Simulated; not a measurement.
# Timings for HfH2O2Cl2: MP2 and CCSD(T)

HfH2O2Cl2 has 7 atoms, and is taken here as neutral and with spin multiplicity 1. A run at the CCSD(T)/def2-SVP level (106 basis functions) finished in 16 s, on 2 threads of an Arm Neoverse V1. Every run below took under a minute.

Neighbour distances: Hf–Cl 2.41 to 2.71 Å, Hf–O 1.76 to 1.95 Å, Cl–H 1.30 Å, O–H 0.96 Å. Single points, run with an electronic-structure code. Settings: core potential. Hardware for each run: 2 threads of an Arm Neoverse V1.
- MP2 (def2-TZVPP, 230 functions; 12 frozen orbitals): 6.0 s; energy −1118.86661 hartree, correlation energy −1.20850 hartree
- CCSD(T) (def2-SVP, 106 functions; 12 frozen orbitals): 16 s; energy −1118.06933 hartree, correlation energy −0.93733 hartree

No cost ratio is given, since the runs differ in settings.

The CCSD(T)/def2-SVP run was launched with `dft run input.yaml --threads 2 --pin off --max-ram 5220MiB --events-out events.jsonl --progress --plain --runs-dir runs`.

Each time is the wall time of a single run on a shared host, where other jobs can slow it. The times of the program are those of a development build of December 2026. Unless noted, its times include a search for a lower state from other starts. Results belong to these settings; their convergence is not shown here.
